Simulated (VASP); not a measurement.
The cost of calculations on CaCoGa

The system is a crystal of composition CaCoGa. A run at the r²SCAN level (6 atoms, 5×5×3 shifted k mesh) finished in 2.7 min in VASP, with 1 MPI rank on an AMD EPYC 9R45 (Zen 5). Every run below took under five minutes.

Cell: 6 atoms, space group P4/nmm, edges of 3.580, 3.580 and 7.578 Å, angles of 90°, 16.19 Å³ per atom. Single point with forces, stress and fields on a grid, run with VASP 6.6.1. Settings: plane waves to 520 eV with PAW (Ca_sv, Co, Ga_d); a 9×9×5 k mesh; no spin polarisation. PBE+U (U = 1.61 eV on Co) took 3.3 min with 1 MPI rank on an Intel Xeon Platinum 8259CL (Cascade Lake). Result: no gap, pressure 34.4 GPa, largest force 8.038 eV/Å.

The forces show that the atoms are well away from equilibrium.

Another cell: 6 atoms, space group P4/nmm, edges of 3.596, 3.596 and 7.613 Å, angles of 90°, 16.41 Å³ per atom. Single point with forces and stress, computed with VASP 6.6.1. Settings: plane waves to 520 eV with PAW (Ca_sv, Co, Ga_d); a 5×5×3 shifted k mesh; no spin polarisation. r²SCAN took 2.7 min with 1 MPI rank on an AMD EPYC 9R45 (Zen 5). Result: no gap, pressure 32.3 GPa, largest force 7.800 eV/Å.

The forces show that the atoms are well away from equilibrium. The time of r²SCAN includes a first step with PBE, which took 29 s.

Each step of the r²SCAN run was launched with:
    mpirun -np 1 vasp_std > vasp.out

Times are wall-clock times, each measured once on a shared host, where other jobs can slow it. Results belong to these settings; their convergence is not shown here.
